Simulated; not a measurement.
# What PBE and r²SCAN cost for ZnB2H8

The system is a periodic cell of composition ZnB2H8. A run at the r²SCAN level (22 atoms, 7×5×4 k mesh) took 56 s, on 1 thread of an Intel Xeon Platinum 8375C (Ice Lake). Every run below took under a minute.

Cell: 22 atoms, space group Pmc2_1, edges of 4.204, 5.619 and 8.002 Å, angles of 90°, 8.59 Å³ per atom. Single points with forces, stress, populations and field gradients, run with an electronic-structure code. Settings: a 7×5×4 k mesh; no spin polarisation. Each one ran with 1 thread of an Intel Xeon Platinum 8375C (Ice Lake).
- PBE (plane waves to 420 eV with PAW): 28 s; gap 4.60 eV, pressure 2.2 GPa, largest force 0.175 eV/Å
- r²SCAN (plane waves to 500 eV with PAW; also fields on a grid): 56 s; gap 5.13 eV, pressure 0.5 GPa, largest force 0.057 eV/Å

No ratio is drawn from the two times, since the runs differ in settings.

The r²SCAN run was launched with `dft run input.yaml --threads 1 --pin off --max-ram 2560MiB --backend cpu --events-out ev --progress --plain --runs-dir out`.

Times are wall-clock times, each measured once on a host shared with other jobs, which makes it rough. The times of the program are those of a development build of December 2026. Gaps are read on the k mesh, which can miss the band edges. Results belong to these settings; their convergence is not shown here.
